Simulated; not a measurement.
# The cost of calculations on CH3OS

CH3OS (SMILES [OH2+]C=S) has 6 atoms, and is taken here with a charge of +1 and with spin multiplicity 1. A run at the CCSD(T)/def2-QZVPP level (267 basis functions) took 2.0 min, on 4 threads of an Intel Xeon at 2.5 GHz (Skylake/Cascade Lake). Every run below took under five minutes.

Neighbour distances: C–S 1.55 Å, C–O 1.54 Å, O–H 0.98 Å, C–H 1.09 Å. Single points, run with an electronic-structure code. Each run used 4 threads of an Intel Xeon at 2.5 GHz (Skylake/Cascade Lake).

| Method | Basis | Energy (hartree) | Correlation energy (hartree) | Wall time | Notes |
| --- | --- | --- | --- | --- | --- |
| LDA | def2-TZVPP | −510.76265 | – | 1.0 s |  |
| PBE-D4 | def2-TZVPP | −512.74420 | – | 1.3 s |  |
| r²SCAN-D4 | def2-TZVPP | −512.94996 | – | 2.1 s |  |
| B3LYP-D4 | def2-TZVPP | −513.06081 | – | 1.9 s |  |
| PBE0-D4 | def2-SVP (61 functions) | −512.49567 | – | 0.88 s |  |
| ωB97M-V | def2-TZVPP | −512.97426 | – | 4.2 s |  |
| B2PLYP | def2-TZVPP | −512.82903 | – | 3.5 s | 7 frozen orbitals |
| CCSD(T) | def2-TZVPP | −512.35389 | −0.62182 | 13 s | 7 frozen orbitals |
| CCSD(T) | def2-QZVPP (267 functions) | −512.41023 | −0.66179 | 2.0 min | 7 frozen orbitals |

With matching settings and hardware, ωB97M-V/def2-TZVPP took about 3.3 times as long as PBE-D4/def2-TZVPP, B2PLYP/def2-TZVPP about 2.7 times and CCSD(T)/def2-TZVPP about 10 times. No ratio to PBE-D4/def2-TZVPP is drawn for PBE0-D4/def2-SVP or CCSD(T)/def2-QZVPP, since the runs differ in settings.

The CCSD(T)/def2-QZVPP run was launched with `dft run input.yaml --threads 4 --pin off --max-ram 10240MiB --backend cpu --events-out ev --progress --plain --runs-dir out`.

Each time is the wall time of a single run on a shared host, where other jobs can slow it. The program was a development build of December 2026, and later builds may differ in speed. Unless noted, its times include a search for a lower state from other starts. Results belong to these settings; their convergence is not shown here.
